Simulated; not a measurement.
# C3H6SSi: results and run times by method

C3H6SSi (SMILES [SiH3]C#CCS) has 11 atoms, and is taken here as neutral and with spin multiplicity 3, which need not be its ground state. A run at the PBE0/def2-TZVPD level (254 basis functions) finished in 27 s, on 2 threads of an Intel Xeon 6975P-C (Granite Rapids). Every run below took under a minute.

Neighbour distances include: C–S 1.83 Å, Si–C 1.83 Å, C–C 1.22 to 1.45 Å, S–H 1.35 Å. Single point, run with an electronic-structure code. Settings: def2-TZVPD (254 functions); unrestricted. PBE0 took 27 s on 2 threads of an Intel Xeon 6975P-C (Granite Rapids). Result: energy −805.02930 hartree.

Another geometry was used too. Neighbour distances include: C–S 1.85 Å, Si–C 1.85 Å, C–C 1.21 to 1.44 Å, S–H 1.33 Å. Single point, run with an electronic-structure code. Settings: def2-SVP (108 functions); unrestricted; no search from other starts. r²SCAN-D4 took 3.6 s on 2 threads of an Intel Xeon 6975P-C (Granite Rapids). Result: energy −804.94213 hartree.

The PBE0/def2-TZVPD run was launched with `dft run input.yaml --threads 2 --pin off --max-ram 5220MiB --events-out events.jsonl --progress --plain --runs-dir runs`.

Times are wall-clock times, each measured once on a shared host, where other jobs can slow it. The program was a development build of December 2026, and later builds may differ in speed. Unless noted, its times include a search for a lower state from other starts. Results belong to these settings; their convergence is not shown here.
